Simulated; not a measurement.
# Timings for GeNHOClF: r²SCAN, CCSD(T) and more

GeNHOClF (SMILES [O-][NH+]=[Ge]([F])[Cl]) has 6 atoms, and is taken here as neutral and with spin multiplicity 1. A run at the CCSD(T)/def2-SVP level (97 basis functions) needed 18 s, on 1 thread of an Intel Xeon Platinum 8259CL (Cascade Lake).

Neighbour distances include: Ge–Cl 2.19 Å, Ge–F 1.76 Å, Ge–N 2.05 Å, N–O 1.21 Å. Single points, run with an electronic-structure code. Each one ran with 1 thread of an Intel Xeon Platinum 8259CL (Cascade Lake).

| Method | Basis | Energy (hartree) | Correlation energy (hartree) | HOMO–LUMO gap (eV) | Dipole (D) | Wall time | Notes |
| --- | --- | --- | --- | --- | --- | --- | --- |
| PBE0 | def2-TZVPD (226 functions) | −2767.08760 | – | 2.96 | 3.01 | 19 s | also forces |
| MP2 | def2-TZVPP (197 functions) | −2765.40185 | −1.11744 | – | – | 16 s | 17 frozen orbitals |
| CCSD(T) | def2-SVP (97 functions) | −2764.49987 | −0.93290 | – | – | 18 s | 17 frozen orbitals |

No ratio to PBE0/def2-TZVPD is drawn for MP2/def2-TZVPP or CCSD(T)/def2-SVP, since the runs differ in settings.

Another geometry was used too. Neighbour distances include: Ge–Cl 2.14 Å, Ge–F 1.84 Å, Ge–N 2.08 Å, N–O 1.22 Å. Single point, computed with an electronic-structure code. Settings: def2-SVP (97 functions); no search from other starts. r²SCAN-D4 took 2.5 s on 1 thread of an Intel Xeon Platinum 8259CL (Cascade Lake). Result: energy −2766.88697 hartree, HOMO–LUMO gap 1.38 eV.

The CCSD(T)/def2-SVP run was launched with `dft run input.yaml --threads 1 --pin off --max-ram 2610MiB --events-out events.jsonl --progress --plain --runs-dir runs`.

Times are wall-clock times, each measured once on a host shared with other jobs, which makes it rough. The times of the program are those of a development build of December 2026. Unless noted, its times include a search for a lower state from other starts. Results belong to these settings; their convergence is not shown here.
